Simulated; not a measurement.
C3H6AlFS at 2 levels of theory: results, times and hardware

C3H6AlFS (SMILES C=C(F)S[CH2][AlH2]) has 12 atoms, and is taken here as neutral and with spin multiplicity 1. A geometry optimisation at the B3LYP-D4/STO-3G level (44 basis functions) needed 78 s, on 1 thread of an Intel Xeon Platinum 8488C (Sapphire Rapids). Every run below took under five minutes.

Neighbour distances at the start include: C–S 1.78 to 1.86 Å, Al–C 1.99 Å, C–F 1.33 Å, C–C 1.36 Å. Geometry optimisations, computed with an electronic-structure code.

Method    Basis                  Energy (hartree)  Dipole (D)  Wall time  Hardware                                               Notes
LDA       6-31G (74 functions)   −854.03371        0.75        46 s       1 thread, Arm Neoverse V2
B3LYP-D4  STO-3G (44 functions)  −848.21357        3.14        78 s       1 thread, Intel Xeon Platinum 8488C (Sapphire Rapids)  no search from other starts

No ratio is drawn from the two times, since the runs differ in hardware and settings.

The B3LYP-D4/STO-3G run was launched with:
    dft run input.yaml --threads 1 --pin off --max-ram 2048MiB --backend cpu --events-out ev --progress --plain --runs-dir out

Each time is the wall time of a single run on a shared host, where other jobs can slow it. The times of the program are those of a development build of December 2026. Unless noted, its times include a search for a lower state from other starts. The results hold for the settings shown, and need not be converged.
